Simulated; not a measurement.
GaHS: results and run times by method

GaHS has 3 atoms, and is taken here as neutral and with spin multiplicity 1. A run at the CCSD(T)/def2-TZVPP level (104 basis functions) took 2.1 s, on 2 threads of an Intel Xeon 6975P-C (Granite Rapids). Every run below took under ten seconds.

Neighbour distances: Ga–S 2.00 Å, Ga–H 1.53 Å. Single points, run with an electronic-structure code. Each one ran with 2 threads of an Intel Xeon 6975P-C (Granite Rapids).

Method     Basis                       Energy (hartree)  Correlation energy (hartree)  HOMO–LUMO gap (eV)  Wall time  Notes
LDA        def2-TZVPP (104 functions)  −2319.27492       –                             –                   0.35 s
PBE-D4     def2-TZVPP (104 functions)  −2323.21785       –                             –                   0.55 s
B97M-V     def2-TZVPP (104 functions)  −2323.20827       –                             –                   1.8 s
r²SCAN-D4  def2-TZVPP (104 functions)  −2323.63930       –                             –                   1.1 s
B3LYP-D4   def2-TZVPP (104 functions)  −2323.74904       –                             –                   0.95 s
PBE0-D4    def2-TZVPP (104 functions)  −2323.28444       –                             5.74                0.90 s
ωB97M-V    def2-TZVPP (104 functions)  −2323.54767       –                             –                   2.0 s
B2PLYP     def2-TZVPP (104 functions)  −2323.18636       –                             –                   1.4 s      14 frozen orbitals
MP2        def2-QZVPP (189 functions)  −2322.09486       −0.65276                      –                   3.0 s      14 frozen orbitals
RPA@PBE    def2-TZVPP (104 functions)  −2321.97387       −0.62616                      –                   1.1 s      14 frozen orbitals
CCSD(T)    def2-TZVPP (104 functions)  −2321.81314       −0.42225                      –                   2.1 s      14 frozen orbitals

With matching settings and hardware, B2PLYP/def2-TZVPP took about 0.75 times as long as B97M-V/def2-TZVPP, RPA@PBE/def2-TZVPP about 0.61 times and CCSD(T)/def2-TZVPP about 1.2 times. A ratio under one can come from fewer iterations or a quieter host. No ratio to B97M-V/def2-TZVPP is drawn for B3LYP-D4/def2-TZVPP, PBE0-D4/def2-TZVPP or MP2/def2-QZVPP, because of different settings or a very short run.

The CCSD(T)/def2-TZVPP run was launched with:
    dft run in.yaml --threads 2 --pin off --events-out ev --progress --plain --max-ram 4352MiB

Each time is the wall time of a single run on a host shared with other jobs, which makes it rough. The times of the program are those of a development build of December 2026. Unless noted, its times include a search for a lower state from other starts. Results belong to these settings; their convergence is not shown here.
